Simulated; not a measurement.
# What PBE and PBE0 cost for Li6H5

Li6H5 has 11 atoms, and is taken here with a charge of −1 and with spin multiplicity 1. A run at the PBE0-D4/def2-TZVPD level (147 basis functions) finished in 1.8 s, on 4 threads of an Arm Neoverse V2, building on an earlier run.

Neighbour distances: Li–Li 2.43 to 2.85 Å, Li–H 1.80 to 1.97 Å. Single points, run with an electronic-structure code. Settings: def2-TZVPD (147 functions); no search from other starts; started from an earlier run. Each run used 4 threads of an Arm Neoverse V2.

| Method | Energy (hartree) | HOMO–LUMO gap (eV) | Wall time |
| --- | --- | --- | --- |
| PBE-D4 | −48.04918 | 0.30 | 1.5 s |
| PBE0-D4 | −48.07955 | 0.95 | 1.8 s |

No ratio is drawn from the two times, because of a start from an earlier run. The highest filled level lies above zero in at least one run, where the extra charge is then held only by the finite basis.

The PBE0-D4 run was launched with `dft run in.yaml --threads 4 --pin off --events-out ev --progress --plain --max-ram 3916MiB`.

Each time is the wall time of a single run on a host shared with other jobs, which makes it rough. The program was a development build of December 2026, and later builds may differ in speed. The results hold for the settings shown, and need not be converged.
